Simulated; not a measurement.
# What PBE and PBE0 cost for SiH2SeOBrF

SiH2SeOBrF (SMILES O[Si](F)([SeH])Br) has 7 atoms, and is taken here as neutral and with spin multiplicity 1. A geometry optimisation at the PBE0/def2-SVP level (120 basis functions) needed 74 s, on 2 threads of an Arm Neoverse V1. Every run below took under five minutes.

Neighbour distances at the start include: Si–Br 2.24 Å, Si–Se 2.26 Å, Si–F 1.63 Å, Si–O 1.66 Å. Geometry optimisations, computed with an electronic-structure code. Settings: def2-SVP (120 functions). Each one ran with 1 thread of an Arm Neoverse V2.

| Method | Energy (hartree) | Dipole (D) | Wall time |
| --- | --- | --- | --- |
| PBE-D4 | −5439.76215 | 1.85 | 46 s |
| r²SCAN-D4 | −5440.71362 | 2.00 | 1.8 min |

No cost ratio is given, because of possibly different numbers of steps.

Neighbour distances at the start include: Si–Br 2.27 Å, Si–Se 2.27 Å, Si–F 1.66 Å, Si–O 1.70 Å. Geometry optimisation, computed with an electronic-structure code. Settings: def2-SVP (120 functions). PBE0 took 74 s on 2 threads of an Arm Neoverse V1. Result: energy −5439.94779 hartree, dipole 1.96 D.

The PBE0 run was launched with `dft run input.yaml --threads 2 --pin off --max-ram 3072MiB --backend cpu --events-out ev --progress --plain --runs-dir out`.

Each time is the wall time of a single run on a shared host, where other jobs can slow it. The program was a development build of December 2026, and later builds may differ in speed. Unless noted, its times include a search for a lower state from other starts. Results belong to these settings; their convergence is not shown here.
